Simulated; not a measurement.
# What r²SCAN and CCSD(T) cost for C4H9NSi

C4H9NSi (SMILES CC[SiH](C)C#N) has 15 atoms, and is taken here as neutral and with spin multiplicity 1. A run at the CCSD(T)/def2-SVP level (133 basis functions) took 23 s, on 2 threads of an Intel Xeon Platinum 8259CL (Cascade Lake). Every run below took under a minute.

Neighbour distances include: Si–C 1.87 to 1.88 Å, C–N 1.16 Å, C–C 1.53 Å, Si–H 1.49 Å. Single points, run with an electronic-structure code. Each run used 2 threads of an Intel Xeon Platinum 8259CL (Cascade Lake).
- MP2 (def2-TZVPP, 323 functions; 10 frozen orbitals): 13 s; energy −501.20240 hartree, correlation energy −0.98951 hartree
- CCSD(T) (def2-SVP, 133 functions; 10 frozen orbitals): 23 s; energy −500.77227 hartree, correlation energy −0.90214 hartree

No ratio is drawn from the two times, since the runs differ in settings.

Another geometry was used too. Neighbour distances include: Si–C 1.87 to 1.91 Å, C–N 1.15 Å, C–C 1.53 Å, Si–H 1.47 Å. Single point, run with an electronic-structure code. Settings: def2-SVP (133 functions); no search from other starts. r²SCAN-D4 took 2.6 s on 2 threads of an Intel Xeon Platinum 8259CL (Cascade Lake). Result: energy −501.69098 hartree, HOMO–LUMO gap 7.01 eV.

The CCSD(T)/def2-SVP run was launched with `dft run input.yaml --threads 2 --pin off --max-ram 5220MiB --events-out events.jsonl --progress --plain --runs-dir runs`.

Times are wall-clock times, each measured once on a host shared with other jobs, which makes it rough. The program was a development build of December 2026, and later builds may differ in speed. Unless noted, its times include a search for a lower state from other starts. Results belong to these settings; their convergence is not shown here.
